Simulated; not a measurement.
# What HF and r²SCAN cost for CCl2F3Si

CCl2F3Si (SMILES FC1(F)[Cl+][Si]1(F)Cl) has 7 atoms, and is taken here with a charge of +1 and with spin multiplicity 1. A run at the r²SCAN-D4/def2-SVP level (110 basis functions) finished in 2.3 s, on 2 threads of an Intel Xeon Platinum 8259CL (Cascade Lake).

Neighbour distances include: Si–Cl 1.92 to 2.22 Å, C–Cl 2.00 Å, Si–F 1.58 Å, Si–C 1.92 Å. Single points, computed with an electronic-structure code. Each run used 2 threads of an Intel Xeon Platinum 8259CL (Cascade Lake).

| Method | Basis | Energy (hartree) | HOMO–LUMO gap (eV) | Wall time | Notes |
| --- | --- | --- | --- | --- | --- |
| r²SCAN-D4 | def2-SVP (110 functions) | −1546.42182 | 5.72 | 2.3 s | no search from other starts |
| HF | STO-3G (47 functions) | −1526.08660 | – | 0.52 s |  |

No cost ratio is given, since the runs differ in settings.

The r²SCAN-D4/def2-SVP run was launched with `dft run input.yaml --threads 2 --pin off --max-ram 4350MiB --events-out events.jsonl --progress --plain --runs-dir runs`.

Times are wall-clock times, each measured once on a shared host, where other jobs can slow it. The program was a development build of December 2026, and later builds may differ in speed. Unless noted, its times include a search for a lower state from other starts. The results hold for the settings shown, and need not be converged.
